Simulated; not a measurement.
How long does CCSD(T) take for C6H13N?

C6H13N (SMILES CC1CCC(N)C1) has 20 atoms, and is taken here as neutral and with spin multiplicity 1. A run at the CCSD(T)/def2-SVP level (163 basis functions) took 2.6 min, on 2 threads of an Intel Xeon at 2.5 GHz (Skylake/Cascade Lake). Every run below took under five minutes.

Neighbour distances: C–N 1.45 Å, C–C 1.52 to 1.55 Å, N–H 1.02 Å, C–H 1.10 to 1.11 Å. Single points, computed with an electronic-structure code. Hardware for each run: 2 threads of an Intel Xeon at 2.5 GHz (Skylake/Cascade Lake).

Method   Basis                       Energy (hartree)  Correlation energy (hartree)  Wall time  Notes
MP2      def2-TZVPP (399 functions)  −290.58439        −1.25295                      56 s       7 frozen orbitals
CCSD(T)  def2-SVP (163 functions)    −290.15675        −1.14152                      2.6 min    7 frozen orbitals

No cost ratio is given, since the runs differ in settings.

Another geometry was used too. Neighbour distances: C–N 1.45 Å, C–C 1.52 to 1.54 Å, N–H 1.01 Å, C–H 1.09 to 1.10 Å. Single point, computed with an electronic-structure code. Settings: def2-SVP (163 functions); no search from other starts. r²SCAN-D4 took 7.2 s on 2 threads of an Intel Xeon at 2.5 GHz (Skylake/Cascade Lake). Result: energy −290.82408 hartree, HOMO–LUMO gap 6.46 eV.

The CCSD(T)/def2-SVP run was launched with:
    dft run input.yaml --threads 2 --pin off --max-ram 5220MiB --events-out events.jsonl --progress --plain --runs-dir runs

Times are wall-clock times, each measured once on a host shared with other jobs, which makes it rough. The times of the program are those of a development build of December 2026. Unless noted, its times include a search for a lower state from other starts. Results belong to these settings; their convergence is not shown here.
